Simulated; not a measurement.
The cost of calculations on Si2H4BrCl

Si2H4BrCl (SMILES [SiH3][SiH](Cl)Br) has 8 atoms, and is taken here as neutral and with spin multiplicity 1. A run at the CCSD(T)/def2-TZVPP level (230 basis functions) took 1.8 min, on 4 threads of an Arm Neoverse V2. Every run below took under five minutes.

Neighbour distances: Si–Br 2.22 Å, Si–Cl 2.05 Å, Si–Si 2.33 Å, Si–H 1.48 to 1.49 Å. Single points, computed with an electronic-structure code. Hardware for each run: 4 threads of an Arm Neoverse V2.

Method      Basis                       Energy (hartree)  Correlation energy (hartree)  HOMO–LUMO gap (eV)  Dipole (D)  Wall time  Notes
LDA         def2-TZVPP (230 functions)  −3608.47483       –                             5.21                –           1.1 s
BLYP-D4     def2-TZVPP (230 functions)  −3615.89588       –                             5.36                –           1.9 s
B97M-V      def2-TZVPP (230 functions)  −3615.14420       –                             5.92                –           10 s
r²SCAN-D4   def2-TZVPP (230 functions)  −3615.77659       –                             5.89                1.46        4.9 s      also forces
HSE06-D4    def2-TZVPP (230 functions)  −3615.16912       –                             6.61                –           3.6 s
PBE0-D4     def2-TZVPP (230 functions)  −3615.18623       –                             7.37                –           3.4 s
r²SCANh-D4  def2-TZVPP (230 functions)  −3615.77223       –                             6.62                –           6.0 s
B2PLYP      def2-TZVPP (230 functions)  −3615.11356       –                             –                   –           4.8 s      24 frozen orbitals
MP2         def2-QZVPP (419 functions)  −3613.39127       −1.06673                      –                   –           17 s       24 frozen orbitals
RPA@PBE     def2-TZVPP (230 functions)  −3613.38057       −1.19774                      –                   –           3.5 s      24 frozen orbitals
CCSD(T)     def2-TZVPP (230 functions)  −3613.03657       −0.79206                      –                   –           1.8 min    24 frozen orbitals

On like hardware and at like settings, B2PLYP/def2-TZVPP took about 4.4 times as long as LDA/def2-TZVPP, RPA@PBE/def2-TZVPP about 3.1 times and CCSD(T)/def2-TZVPP about 98 times. No ratio to LDA/def2-TZVPP is drawn for r²SCAN-D4/def2-TZVPP or MP2/def2-QZVPP, since the runs differ in settings.

The CCSD(T)/def2-TZVPP run was launched with:
    dft run in.yaml --threads 4 --pin off --events-out ev --progress --plain --max-ram 10444MiB

Each time is the wall time of a single run on a shared host, where other jobs can slow it. The times of the program are those of a development build of December 2026. Unless noted, its times include a search for a lower state from other starts. The results hold for the settings shown, and need not be converged.
